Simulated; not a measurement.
# Timings for BSi2NH7F: HF and r²SCAN

BSi2NH7F (SMILES F[SiH]1[BH2-][NH+]1[SiH3]) has 12 atoms, and is taken here as neutral and with spin multiplicity 1. A run at the r²SCAN-D4/def2-SVP level (113 basis functions) needed 2.5 s, on 2 threads of an Arm Neoverse V2. Every run below took under ten seconds.

Neighbour distances include: Si–F 1.64 Å, Si–N 1.75 to 1.89 Å, B–Si 1.91 Å, B–N 1.63 Å. Single points, run with an electronic-structure code. Hardware for each run: 2 threads of an Arm Neoverse V2.

| Method | Basis | Energy (hartree) | HOMO–LUMO gap (eV) | Wall time | Notes |
| --- | --- | --- | --- | --- | --- |
| r²SCAN-D4 | def2-SVP (113 functions) | −762.23043 | 5.09 | 2.5 s | no search from other starts |
| HF | STO-3G (40 functions) | −751.48772 | – | 0.18 s |  |

No cost ratio is given, since the runs differ in settings.

The r²SCAN-D4/def2-SVP run was launched with `dft run input.yaml --threads 2 --pin off --max-ram 4350MiB --events-out events.jsonl --progress --plain --runs-dir runs`.

Each time is the wall time of a single run on a host shared with other jobs, which makes it rough. The times of the program are those of a development build of December 2026. Unless noted, its times include a search for a lower state from other starts. Results belong to these settings; their convergence is not shown here.
